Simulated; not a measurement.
# How long does PBE0 take for C2H10B2?

C2H10B2 has 14 atoms, and is taken here as neutral and with spin multiplicity 3, which need not be its ground state. A run at the PBE0-D4/def2-TZVP level (184 basis functions) finished in 3.8 s, on 4 threads of an Arm Neoverse V2. Every run below took under ten seconds.

Neighbour distances include: C–C 1.53 Å, B–C 1.58 Å, B–B 1.79 Å, C–H 1.11 to 1.12 Å. Single points, computed with an electronic-structure code. Settings: def2-TZVP (184 functions); unrestricted; no search from other starts. Hardware for each run: 4 threads of an Arm Neoverse V2.

| Method | Energy (hartree) | Wall time | Notes |
| --- | --- | --- | --- |
| PBE-D4 | −131.53923 | 2.7 s | started from an earlier run |
| r²SCAN-D4 | −131.65084 | 5.5 s | started from an earlier run |
| PBE0-D4 | −131.55656 | 3.8 s |  |

No ratio to PBE-D4 is drawn for r²SCAN-D4 or PBE0-D4, because of different settings or a start from an earlier run.

The PBE0-D4 run was launched with `dft run in.yaml --threads 4 --pin off --events-out ev --progress --plain --max-ram 3916MiB`.

Times are wall-clock times, each measured once on a host shared with other jobs, which makes it rough. The program was a development build of December 2026, and later builds may differ in speed. Results belong to these settings; their convergence is not shown here.
